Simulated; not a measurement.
# The cost of calculations on C2H5AlCaO

C2H5AlCaO has 10 atoms, and is taken here as neutral and with spin multiplicity 1. A run at the r²SCAN-D4/def2-SVP level (109 basis functions) took 2.5 s, on 2 threads of an Arm Neoverse V2.

Neighbour distances include: Ca–Al 2.99 Å, Ca–O 2.36 Å, Ca–C 2.28 to 2.66 Å, Al–O 1.64 Å. Single points, computed with an electronic-structure code. Each one ran with 2 threads of an Arm Neoverse V2.
- r²SCAN-D4 (def2-SVP, 109 functions; no search from other starts): 2.5 s; energy −1073.97616 hartree
- HF (STO-3G, 42 functions): 0.20 s; energy −1060.42306 hartree

No ratio is drawn from the two times, since the runs differ in settings.

The r²SCAN-D4/def2-SVP run was launched with `dft run input.yaml --threads 2 --pin off --max-ram 4350MiB --events-out events.jsonl --progress --plain --runs-dir runs`.

Times are wall-clock times, each measured once on a shared host, where other jobs can slow it. The times of the program are those of a development build of December 2026. Unless noted, its times include a search for a lower state from other starts. Results belong to these settings; their convergence is not shown here.
